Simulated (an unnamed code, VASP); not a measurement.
The cost of calculations on Ga2AlP3

The system is a crystal of composition Ga2AlP3. A run at the HSE06 level (6 atoms, 6×6×6 k mesh) needed 91 s in the unnamed code, on one NVIDIA H100 GPU and 2 threads of an AMD EPYC 7R13 (Zen 3).

Cell: 6 atoms, space group Imm2, edges of 6.689 Å, angles of 146.4°, 60° and 131.8°, 20.36 Å³ per atom. Single points with forces and stress, computed with the unnamed code. Settings: no spin polarisation.

Method  Basis        k mesh  Gap (eV)  Pressure (GPa)  Largest force (eV/Å)  Wall time  Hardware                                            Notes
PBE     PAW, 420 eV  8×8×8   1.63      2.1             0.069                 17 s       2 threads, AMD EPYC 7R13 (Zen 3)                    also bands on a path
r²SCAN  PAW, 500 eV  6×6×6   1.91      0.0             0.003                 16 s       2 threads, Arm Neoverse V2
HSE06   PAW, 420 eV  6×6×6   2.28      0.4             0.046                 91 s       1 × NVIDIA H100 + 2 threads, AMD EPYC 7R13 (Zen 3)  also bands on a path and fields on a grid
PBE0    PAW, 420 eV  6×6×6   2.94      0.2             0.038                 91 s       1 × NVIDIA H100 + 2 threads, AMD EPYC 7R13 (Zen 3)  also bands on a path

No ratio to PBE is drawn for r²SCAN, HSE06 or PBE0, since the runs differ in hardware and settings.

The cell is the same as above. Single points with forces and stress, computed with VASP 6.6.1. Settings: no spin polarisation.

Method  Basis                      k mesh  Gap (eV)  Pressure (GPa)  Largest force (eV/Å)  Hardware                           Notes
PBE     PAW (Al, Ga_d, P), 520 eV  8×8×8   1.63      2.0             0.074                 1 MPI rank, AMD EPYC 9R45 (Zen 5)
r²SCAN  PAW (Al, Ga_d, P), 550 eV  6×6×6   1.92      −0.1            0.025                 1 MPI rank, Intel Xeon
HSE06   PAW (Al, Ga_d, P), 520 eV  4×4×4   2.28      0.3             0.052                 1 MPI rank, Intel Xeon             PRECFOCK = Fast

Starting cell: 6 atoms, space group Imm2, edges of 6.745 Å, angles of 146.4°, 60° and 131.8°, 20.88 Å³ per atom. Relaxation of cell and atoms, run with the unnamed code. Settings: plane waves to 500 eV with PAW; an 8×8×8 k mesh; no spin polarisation. r²SCAN took 72 s on 2 threads of an AMD EPYC 7R13 (Zen 3). Result: relaxed volume 20.36 Å³/atom, gap 1.91 eV.

The r²SCAN (unnamed code, relaxation) run was launched with:
    dft run input.yaml --threads 2 --pin off --max-ram 20275MiB --backend cpu --events-out ev --progress --plain --runs-dir out

Times are wall-clock times, each measured once on a host shared with other jobs, which makes it rough. Other jobs may have used the GPU too. The times of the unnamed code are those of a development build of December 2026. Gaps are read on the k mesh, which can miss the band edges. Results belong to these settings; their convergence is not shown here.
